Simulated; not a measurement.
Timings for Si127N: PBE, HSE06 and more

The system is a supercell of composition Si127N. A run at the HSE06 level (128 atoms, 1×1×1 shifted k mesh) needed 1.8 min, on one NVIDIA H100 GPU and 4 threads of an AMD EPYC 7R13 (Zen 3), building on an earlier run. Every run below took under five minutes.

Cell: 128 atoms, edges of 15.471 Å, angles of 60°, 20.46 Å³ per atom. Single points with forces, computed with an electronic-structure code. Settings: spin-polarised; total moment held. Each run used one NVIDIA H100 GPU and 4 threads of an AMD EPYC 7R13 (Zen 3).

Method  Basis                         k mesh         Gap (eV)  Largest force (eV/Å)  Net moment (μB)  Wall time  Notes
PBE     PAW (an earlier set), 420 eV  2×2×2 shifted  none      0.101                 1.00             45 s       started from an earlier run; also populations, field gradients and analysis of states
r²SCAN  PAW (an earlier set), 500 eV  2×2×2 shifted  none      0.108                 1.00             17 s
HSE06   PAW (an earlier set), 420 eV  1×1×1 shifted  0.46      0.116                 1.00             1.8 min    started from an earlier run; also populations, field gradients and analysis of states

No ratio to PBE is drawn for r²SCAN or HSE06, since the runs differ in settings. At one k point in this cell, the results of HSE06 may be off.

Each time is the wall time of a single run on a shared host, where other jobs can slow it. Other jobs may have used the GPU too. The times of the program are those of a development build of December 2026. With spin, its times can include a search for a lower state. Gaps lie between the cell's highest filled and lowest empty level on the k mesh. Results belong to these settings; their convergence is not shown here.
